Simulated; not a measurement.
CH6FNSi2: results and run times by method

CH6FNSi2 has 11 atoms, and is taken here as neutral and with spin multiplicity 1. A run at the CCSD(T)/def2-TZVPP level (261 basis functions) finished in 2.6 min, on 4 threads of an Arm Neoverse V1. Every run below took under five minutes.

Neighbour distances include: Si–Si 2.64 Å, Si–F 1.64 Å, Si–N 1.70 Å, Si–C 1.83 to 1.94 Å. Single points, computed with an electronic-structure code. Hardware for each run: 4 threads of an Arm Neoverse V1.

Method     Basis                       Energy (hartree)  Correlation energy (hartree)  HOMO–LUMO gap (eV)  Dipole (D)  Wall time  Notes
PBE-D4     def2-TZVPP (261 functions)  −774.94871        –                             3.26                2.14        2.6 s      also forces
r²SCAN-D4  def2-TZVPP (261 functions)  −775.30978        –                             3.60                2.25        5.5 s      also forces
PBE0-D4    def2-TZVPP (261 functions)  −775.01177        –                             5.12                –           3.3 s
ωB97M-V    def2-TZVPP (261 functions)  −775.35132        –                             9.08                1.98        12 s       also forces
ωB97X-V    def2-TZVPP (261 functions)  −775.30007        –                             9.38                –           8.5 s
B2PLYP     def2-TZVPP (261 functions)  −775.08093        –                             –                   –           6.5 s      13 frozen orbitals
MP2        def2-QZVPP (491 functions)  −774.23737        −0.93934                      –                   –           27 s       13 frozen orbitals
CCSD(T)    def2-TZVPP (261 functions)  −774.21893        −0.94855                      –                   –           2.6 min    13 frozen orbitals

At the same numerical settings on the same kind of machine, r²SCAN-D4/def2-TZVPP took about 2.2 times as long as PBE-D4/def2-TZVPP, and ωB97M-V/def2-TZVPP about 4.7 times. No ratio to PBE-D4/def2-TZVPP is drawn for the other higher levels, since the runs differ in settings.

The CCSD(T)/def2-TZVPP run was launched with:
    dft run in.yaml --threads 4 --pin off --events-out ev --progress --plain --max-ram 10444MiB

Each time is the wall time of a single run on a host shared with other jobs, which makes it rough. The times of the program are those of a development build of December 2026. Unless noted, its times include a search for a lower state from other starts. Results belong to these settings; their convergence is not shown here.
